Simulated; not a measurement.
# Timings for C2H10BInSi: BLYP, CCSD(T) and more

C2H10BInSi has 15 atoms, and is taken here as neutral and with spin multiplicity 1. A run at the CCSD(T)/def2-SVP level (136 basis functions) finished in 19 s, on 4 threads of an Arm Neoverse V2.

Neighbour distances include: In–Si 2.76 Å, In–C 2.17 Å, In–B 2.50 Å, B–Si 1.88 Å. Single points, run with an electronic-structure code. Settings: core potential. Each one ran with 4 threads of an Arm Neoverse V2.

| Method | Basis | Energy (hartree) | Correlation energy (hartree) | HOMO–LUMO gap (eV) | Dipole (D) | Wall time | Notes |
| --- | --- | --- | --- | --- | --- | --- | --- |
| BLYP-D4 | def2-TZVPP (325 functions) | −586.60127 | – | 3.23 | – | 4.1 s |  |
| revPBE-D4 | def2-TZVPP (325 functions) | −586.69350 | – | 3.43 | – | 3.4 s |  |
| B97M-V | def2-TZVPP (325 functions) | −586.64647 | – | 3.56 | – | 16 s |  |
| r²SCAN-D4 | def2-TZVPP (325 functions) | −586.67772 | – | 3.77 | 0.99 | 8.5 s | also forces |
| HF | def2-mTZVPP (170 functions) | −584.34487 | – | – | 0.60 | 2.1 s | also forces |
| HSE06-D4 | def2-TZVPP (325 functions) | −586.43250 | – | 4.25 | – | 6.0 s |  |
| PBE0-D4 | def2-TZVPP (325 functions) | −586.44878 | – | 4.99 | – | 5.5 s |  |
| r²SCANh-D4 | def2-TZVPP (325 functions) | −586.65919 | – | 4.36 | – | 9.0 s |  |
| B2PLYP | def2-TZVPP (325 functions) | −586.24938 | – | – | – | 11 s | 12 frozen orbitals |
| MP2 | def2-TZVPP (325 functions) | −585.26309 | −0.90259 | – | – | 7.0 s | 12 frozen orbitals |
| RPA@PBE | def2-TZVPP (325 functions) | −585.80797 | −1.51468 | – | – | 12 s | 12 frozen orbitals |
| CCSD(T) | def2-SVP (136 functions) | −584.82322 | −0.68537 | – | – | 19 s | 12 frozen orbitals |

On like hardware and at like settings, B2PLYP/def2-TZVPP took about 2.7 times as long as BLYP-D4/def2-TZVPP, MP2/def2-TZVPP about 1.7 times and RPA@PBE/def2-TZVPP about 3.0 times. No ratio to BLYP-D4/def2-TZVPP is drawn for r²SCAN-D4/def2-TZVPP or CCSD(T)/def2-SVP, since the runs differ in settings.

The CCSD(T)/def2-SVP run was launched with `dft run in.yaml --threads 4 --pin off --events-out ev --progress --plain --max-ram 10444MiB`.

Each time is the wall time of a single run on a shared host, where other jobs can slow it. The times of the program are those of a development build of December 2026. Unless noted, its times include a search for a lower state from other starts. Results belong to these settings; their convergence is not shown here.
